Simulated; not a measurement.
NaAlSi2H3Br at 2 levels of theory: results, times and hardware

NaAlSi2H3Br has 8 atoms, and is taken here as neutral and with spin multiplicity 1. A run at the CCSD(T)/def2-SVP level (116 basis functions) took 14 s, on 2 threads of an Arm Neoverse V1. Every run below took under a minute.

Neighbour distances include: Al–Br 2.29 Å, Si–Si 2.36 Å, Al–Si 2.28 to 2.42 Å, Na–Si 2.84 to 3.06 Å. Single points, run with an electronic-structure code. Hardware for each run: 2 threads of an Arm Neoverse V1.

Method   Basis                       Energy (hartree)  Correlation energy (hartree)  Wall time  Notes
MP2      def2-TZVPP (248 functions)  −3556.62574       −0.77077                      11 s       25 frozen orbitals
CCSD(T)  def2-SVP (116 functions)    −3555.75110       −0.55474                      14 s       25 frozen orbitals

No ratio is drawn from the two times, since the runs differ in settings.

The CCSD(T)/def2-SVP run was launched with:
    dft run input.yaml --threads 2 --pin off --max-ram 4350MiB --events-out events.jsonl --progress --plain --runs-dir runs

Each time is the wall time of a single run on a host shared with other jobs, which makes it rough. The times of the program are those of a development build of December 2026. Unless noted, its times include a search for a lower state from other starts. Results belong to these settings; their convergence is not shown here.
